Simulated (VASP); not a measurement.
Timings for MoGe2: LDA, r²SCAN and more

The system is a crystal of composition MoGe2. A run at the r²SCAN level (3 atoms, 8×8×7 k mesh) finished in 6.4 min in VASP, with 1 MPI rank on an Intel Xeon Platinum 8375C (Ice Lake). Every run below took under ten minutes.

Cell: 3 atoms, space group P6/mmm, edges of 3.743, 3.743 and 3.998 Å, angles of 90°, 90° and 60°, 16.17 Å³ per atom. Single points with forces and stress, computed with VASP 6.6.1. Settings: no spin polarisation.

Method  Basis                      k mesh  Gap (eV)  Pressure (GPa)  Largest force (eV/Å)  Wall time  Hardware                                          Notes
LDA     PAW (Ge_d, Mo_sv), 500 eV  6×6×5   none      12.5            0.005                 28 s       1 MPI rank, Intel Xeon                            also fields on a grid
RPBE+U  PAW (Ge_d, Mo_sv), 500 eV  6×6×5   none      26.0            0.006                 52 s       1 MPI rank, Intel Xeon                            U = 4 eV on Mo
r²SCAN  PAW (Ge_d, Mo_sv), 520 eV  8×8×7   none      17.6            0.006                 6.4 min    1 MPI rank, Intel Xeon Platinum 8375C (Ice Lake)

No ratio to LDA is drawn for r²SCAN, since the runs differ in hardware and settings. The time of r²SCAN includes a first step with PBE, which took 97 s.

Each step of the r²SCAN run was launched with:
    mpirun -np 1 vasp_std > vasp.out

Times are wall-clock times, each measured once on a host shared with other jobs, which makes it rough. Results belong to these settings; their convergence is not shown here.
